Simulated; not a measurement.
# Timings for CH4BFSi: HF and r²SCAN

CH4BFSi (SMILES CB[Si]F) has 8 atoms, and is taken here as neutral and with spin multiplicity 1. A run at the r²SCAN-D4/def2-SVP level (80 basis functions) finished in 0.91 s, on 2 threads of an Intel Xeon Platinum 8375C (Ice Lake). Every run below took under ten seconds.

Neighbour distances include: Si–F 1.65 Å, B–Si 1.88 Å, B–C 1.59 Å, C–H 1.09 Å. Single points, computed with an electronic-structure code. Hardware for each run: 2 threads of an Intel Xeon Platinum 8375C (Ice Lake).

| Method | Basis | Energy (hartree) | Wall time | Notes |
| --- | --- | --- | --- | --- |
| r²SCAN-D4 | def2-SVP (80 functions) | −454.32089 | 0.91 s | no search from other starts |
| HF | STO-3G (28 functions) | −447.67381 | 0.12 s |  |

No cost ratio is given, since the runs differ in settings.

The r²SCAN-D4/def2-SVP run was launched with `dft run input.yaml --threads 2 --pin off --max-ram 4350MiB --events-out events.jsonl --progress --plain --runs-dir runs`.

Each time is the wall time of a single run on a host shared with other jobs, which makes it rough. The times of the program are those of a development build of December 2026. Unless noted, its times include a search for a lower state from other starts. The results hold for the settings shown, and need not be converged.
